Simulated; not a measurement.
# What PBE and PBE0 cost for Zn2SF2

Zn2SF2 has 5 atoms, and is taken here with a charge of −1 and with spin multiplicity 2. A run at the PBE0-D4/def2-TZVPD level (228 basis functions) finished in 9.5 s, on 4 threads of an Intel Xeon 6975P-C (Granite Rapids), building on an earlier run. Every run below took under ten seconds.

Neighbour distances: Zn–S 2.15 Å, Zn–F 1.74 Å. Single points, run with an electronic-structure code. Settings: def2-TZVPD (228 functions); unrestricted; no search from other starts; started from an earlier run. Each run used 4 threads of an Intel Xeon 6975P-C (Granite Rapids).

| Method | Energy (hartree) | Wall time |
| --- | --- | --- |
| PBE-D4 | −4156.06584 | 3.2 s |
| r²SCAN-D4 | −4156.81319 | 6.0 s |
| PBE0-D4 | −4156.12021 | 9.5 s |

No ratio to PBE-D4 is drawn for r²SCAN-D4 or PBE0-D4, because of a start from an earlier run. The highest filled level lies above zero in at least one run, where the extra charge is then held only by the finite basis.

The PBE0-D4 run was launched with `dft run in.yaml --threads 4 --pin off --events-out ev --progress --plain --max-ram 3916MiB`.

Times are wall-clock times, each measured once on a shared host, where other jobs can slow it. The program was a development build of December 2026, and later builds may differ in speed. Results belong to these settings; their convergence is not shown here.
